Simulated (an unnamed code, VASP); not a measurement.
# CaTl2O4: results and run times by method

The system is a crystal of composition CaTl2O4. A relaxation of cell and atoms at the r²SCAN+rVV10 level (7 atoms, 6×6×6 k mesh) needed 3.8 min in the unnamed code, on 4 threads of an Arm Neoverse V1.

Starting cell: 7 atoms, space group I-4, edges of 6.182 Å, angles of 128.8°, 128.8° and 75.4°, 19.98 Å³ per atom. Relaxation of cell and atoms, run with the unnamed code. Settings: plane waves to 500 eV with PAW; a 6×6×6 k mesh; no spin polarisation. r²SCAN+rVV10 took 3.8 min on 4 threads of an Arm Neoverse V1. Result: relaxed volume 16.90 Å³/atom, gap 0.91 eV.

The cell is the same as at the start above. Single point with forces, stress and fields on a grid, run with VASP 6.6.1. Settings: plane waves to 600 eV with PAW (Ca_sv, O, Tl_d); a 6×6×6 k mesh; no spin polarisation; PBEsol. Result: gap 1.00 eV, pressure 0.2 GPa, largest force 0.025 eV/Å.

The r²SCAN+rVV10 run was launched with `dft run input.yaml --threads 4 --pin off --max-ram 4608MiB --backend cpu --events-out ev --progress --plain --runs-dir out`.

Each time is the wall time of a single run on a host shared with other jobs, which makes it rough. The unnamed code was a development build of December 2026, and later builds may differ in speed. Gaps are read on the k mesh, which can miss the band edges. The results hold for the settings shown, and need not be converged.
